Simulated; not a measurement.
# What MP2 and CCSD(T) cost for CH3NNaSe

CH3NNaSe (SMILES N=C[Se][NaH-]) has 7 atoms, and is taken here with a charge of −1 and with spin multiplicity 1. A run at the CCSD(T)/def2-SVPD level (123 basis functions) needed 27 s, on 2 threads of an Arm Neoverse V1. Every run below took under a minute.

Neighbour distances include: Na–Se 2.83 Å, C–Se 1.90 Å, C–N 1.28 Å, Na–H 2.00 Å. Single points, run with an electronic-structure code. Each one ran with 2 threads of an Arm Neoverse V1.

| Method | Basis | Energy (hartree) | Correlation energy (hartree) | Wall time | Notes |
| --- | --- | --- | --- | --- | --- |
| MP2 | def2-TZVPPD (217 functions) | −2656.66037 | −0.84124 | 6.0 s | 12 frozen orbitals |
| CCSD(T) | def2-SVPD (123 functions) | −2655.99551 | −0.63440 | 27 s | 12 frozen orbitals |

No ratio is drawn from the two times, since the runs differ in settings.

The CCSD(T)/def2-SVPD run was launched with `dft run input.yaml --threads 2 --pin off --max-ram 4350MiB --events-out events.jsonl --progress --plain --runs-dir runs`.

Times are wall-clock times, each measured once on a shared host, where other jobs can slow it. The times of the program are those of a development build of December 2026. Unless noted, its times include a search for a lower state from other starts. The results hold for the settings shown, and need not be converged.
